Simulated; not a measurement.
# Timings for C6H9ClO: r²SCAN, CCSD(T) and more

C6H9ClO (SMILES O=CC1CCCC1Cl) has 17 atoms, and is taken here as neutral and with spin multiplicity 1. A run at the CCSD(T)/def2-SVP level (161 basis functions) finished in 49 s, on 2 threads of an Intel Xeon Gold 6455B (Sapphire Rapids). Every run below took under a minute.

Neighbour distances: C–Cl 1.80 Å, C–O 1.20 Å, C–C 1.51 to 1.55 Å, C–H 1.10 to 1.12 Å. Single points, computed with an electronic-structure code. Hardware for each run: 2 threads of an Intel Xeon Gold 6455B (Sapphire Rapids).

| Method | Basis | Energy (hartree) | Correlation energy (hartree) | Wall time | Notes |
| --- | --- | --- | --- | --- | --- |
| MP2 | def2-TZVPP (385 functions) | −768.35585 | −1.42271 | 16 s | 12 frozen orbitals |
| CCSD(T) | def2-SVP (161 functions) | −767.68439 | −1.25300 | 49 s | 12 frozen orbitals |

No ratio is drawn from the two times, since the runs differ in settings.

Another geometry was used too. Neighbour distances: C–Cl 1.79 Å, C–O 1.20 Å, C–C 1.51 to 1.55 Å, C–H 1.09 to 1.11 Å. Single point, run with an electronic-structure code. Settings: def2-SVP (161 functions); no search from other starts. r²SCAN-D4 took 2.2 s on 2 threads of an Intel Xeon Gold 6455B (Sapphire Rapids). Result: energy −768.89672 hartree, HOMO–LUMO gap 4.57 eV.

The CCSD(T)/def2-SVP run was launched with `dft run input.yaml --threads 2 --pin off --max-ram 5220MiB --events-out events.jsonl --progress --plain --runs-dir runs`.

Times are wall-clock times, each measured once on a shared host, where other jobs can slow it. The program was a development build of December 2026, and later builds may differ in speed. Unless noted, its times include a search for a lower state from other starts. The results hold for the settings shown, and need not be converged.
